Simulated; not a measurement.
# MgAlH2OCl: results and run times by method

MgAlH2OCl has 6 atoms, and is taken here as neutral and with spin multiplicity 1. A run at the CCSD(T)/def2-TZVPP level (175 basis functions) took 64 s, on 2 threads of an Arm Neoverse V2. Every run below took under five minutes.

Neighbour distances: Mg–Al 2.94 Å, Mg–O 1.78 Å, Cl–H 1.29 Å, O–H 0.95 Å. No bond of normal length joins MgAlHO and HCl, which come within 2.89 Å. Single points, computed with an electronic-structure code. Settings: def2-TZVPP (175 functions). Each run used 2 threads of an Arm Neoverse V2.
- PBE-D4: 2.4 s; energy −978.67110 hartree
- r²SCAN-D4: 4.4 s; energy −979.06275 hartree
- B3LYP-D4: 2.6 s; energy −979.26287 hartree
- PBE0-D4: 2.9 s; energy −978.74287 hartree, HOMO–LUMO gap 2.62 eV
- ωB97M-V: 10 s; energy −979.11791 hartree
- CCSD(T) (12 frozen orbitals): 64 s; energy −977.87976 hartree, correlation energy −0.77019 hartree

At the same numerical settings on the same kind of machine, r²SCAN-D4 took about 1.8 times as long as PBE-D4, ωB97M-V about 4.2 times and CCSD(T) about 27 times.

The CCSD(T) run was launched with `dft run in.yaml --threads 2 --pin off --events-out ev --progress --plain --max-ram 4352MiB`.

Each time is the wall time of a single run on a shared host, where other jobs can slow it. The program was a development build of December 2026, and later builds may differ in speed. Unless noted, its times include a search for a lower state from other starts. The results hold for the settings shown, and need not be converged.
